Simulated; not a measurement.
# How long does r²SCAN take for TlSb?

The system is a crystal of composition TlSb. A relaxation of cell and atoms at the r²SCAN level (4 atoms, 12×12×6 k mesh) needed 4.1 min, on 1 thread of an Intel Xeon 6975P-C (Granite Rapids). Every run below took under five minutes.

Starting cell: 4 atoms, space group P-6m2, edges of 4.984, 4.984 and 7.025 Å, angles of 90°, 90° and 120°, 37.78 Å³ per atom. Relaxation of cell and atoms, run with an electronic-structure code. Settings: plane waves to 500 eV with PAW; a 12×12×6 k mesh; no spin polarisation. r²SCAN took 4.1 min on 1 thread of an Intel Xeon 6975P-C (Granite Rapids). Result: relaxed volume 35.25 Å³/atom, no gap.

Starting cell: 2 atoms, space group P-6m2, edges of 3.802, 3.802 and 5.378 Å, angles of 90°, 90° and 120°, 33.66 Å³ per atom. Relaxation of cell and atoms, computed with an electronic-structure code. Settings: plane waves to 420 eV with PAW; an 18×18×10 k mesh; no spin polarisation. PBE took 4.3 min on 1 thread of an Arm Neoverse V1. Result: relaxed volume 29.78 Å³/atom, no gap.

The r²SCAN run was launched with `dft run input.yaml --threads 1 --pin off --max-ram 2560MiB --backend cpu --events-out ev --progress --plain --runs-dir out`.

Times are wall-clock times, each measured once on a host shared with other jobs, which makes it rough. The times of the program are those of a development build of December 2026. Results belong to these settings; their convergence is not shown here.
